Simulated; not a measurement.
# How long does CCSD(T) take for C5H8FNO?

C5H8FNO (SMILES C=C(F)CN=C(C)O) has 16 atoms, and is taken here as neutral and with spin multiplicity 1. A run at the CCSD(T)/def2-SVP level (152 basis functions) finished in 65 s, on 2 threads of an Intel Xeon at 2.7 GHz. Every run below took under five minutes.

Neighbour distances include: C–F 1.35 Å, C–O 1.35 Å, C–N 1.27 to 1.44 Å, C–C 1.33 to 1.50 Å. Single points, run with an electronic-structure code. Each one ran with 2 threads of an Intel Xeon at 2.7 GHz.
- MP2 (def2-TZVPP, 360 functions; 8 frozen orbitals): 19 s; energy −424.39357 hartree, correlation energy −1.50351 hartree
- CCSD(T) (def2-SVP, 152 functions; 8 frozen orbitals): 65 s; energy −423.69707 hartree, correlation energy −1.30285 hartree

No cost ratio is given, since the runs differ in settings.

Another geometry was used too. Neighbour distances include: C–F 1.36 Å, C–O 1.34 Å, C–N 1.26 to 1.43 Å, C–C 1.32 to 1.50 Å. Single point, computed with an electronic-structure code. Settings: def2-SVP (152 functions); no search from other starts. r²SCAN-D4 took 3.9 s on 2 threads of an Intel Xeon at 2.7 GHz. Result: energy −424.59062 hartree, HOMO–LUMO gap 5.81 eV.

The CCSD(T)/def2-SVP run was launched with `dft run input.yaml --threads 2 --pin off --max-ram 5220MiB --events-out events.jsonl --progress --plain --runs-dir runs`.

Times are wall-clock times, each measured once on a shared host, where other jobs can slow it. The program was a development build of December 2026, and later builds may differ in speed. Unless noted, its times include a search for a lower state from other starts. The results hold for the settings shown, and need not be converged.
